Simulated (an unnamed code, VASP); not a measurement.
# LiCu2Cl3 at 2 levels of theory: results, times and hardware

The system is a crystal of composition LiCu2Cl3. A relaxation of cell and atoms at the r²SCAN+rVV10 level (6 atoms, 6×6×6 k mesh) finished in 1.8 min in the unnamed code, on 2 threads of an Arm Neoverse V2.

Starting cell: 6 atoms, space group Cmmm, edges of 7.198, 7.198 and 3.583 Å, angles of 90°, 90° and 141.3°, 19.34 Å³ per atom. Relaxation of cell and atoms, computed with the unnamed code. Settings: plane waves to 500 eV with PAW; a 6×6×6 k mesh; no spin polarisation. r²SCAN+rVV10 took 1.8 min on 2 threads of an Arm Neoverse V2. Result: relaxed volume 19.50 Å³/atom, gap 1.42 eV.

The cell is the same as at the start above. Single point with forces, stress and fields on a grid, run with VASP 6.6.1. Settings: plane waves to 520 eV with PAW (Cl, Cu, Li_sv); a 4×4×4 k mesh; no spin polarisation; PBEsol. Result: gap 0.98 eV, largest force 0.019 eV/Å.

The r²SCAN+rVV10 run was launched with `dft run input.yaml --threads 2 --pin off --max-ram 2211MiB --backend cpu --events-out ev --progress --plain --runs-dir out`.

Times are wall-clock times, each measured once on a shared host, where other jobs can slow it. The times of the unnamed code are those of a development build of December 2026. Gaps are read on the k mesh, which can miss the band edges. Results belong to these settings; their convergence is not shown here.
